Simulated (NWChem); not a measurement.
What MP2 and CCSD(T) cost for BSiO2F

BSiO2F has 5 atoms, and is taken here as neutral and with spin multiplicity 1. A run at the CCSD(T)/3-21G level (49 basis functions) finished in 13 s in NWChem, on 1 thread of an AMD EPYC 7R43 (Zen 3).

Neighbour distances: Si–O 1.51 Å, B–F 1.28 Å, B–O 1.21 Å. No bond of normal length joins SiO and BOF, which come within 3.33 Å. Single point, run with NWChem 7.3.0. Settings: 3-21G (49 functions). CCSD(T) (9 frozen orbitals) took 13 s on 1 thread of an AMD EPYC 7R43 (Zen 3). Result: energy −560.33631 hartree, correlation energy −0.50870 hartree.

Another geometry was used too. Neighbour distances: Si–O 1.51 Å, B–F 1.28 Å, B–O 1.21 Å. No bond of normal length joins BOF and SiO, which come within 3.07 Å. Single point, run with NWChem 7.3.0. Settings: pcseg-1 (74 functions). MP2 (9 frozen orbitals) took 15 s on 1 thread of an Intel Xeon Platinum 8259CL (Cascade Lake). Result: energy −563.48116 hartree, correlation energy −0.71653 hartree.

The CCSD(T)/3-21G run was launched with:
    nwchem bfo2si.nw > bfo2si.out

Times are wall-clock times, each measured once on a host shared with other jobs, which makes it rough. The results hold for the settings shown, and need not be converged.
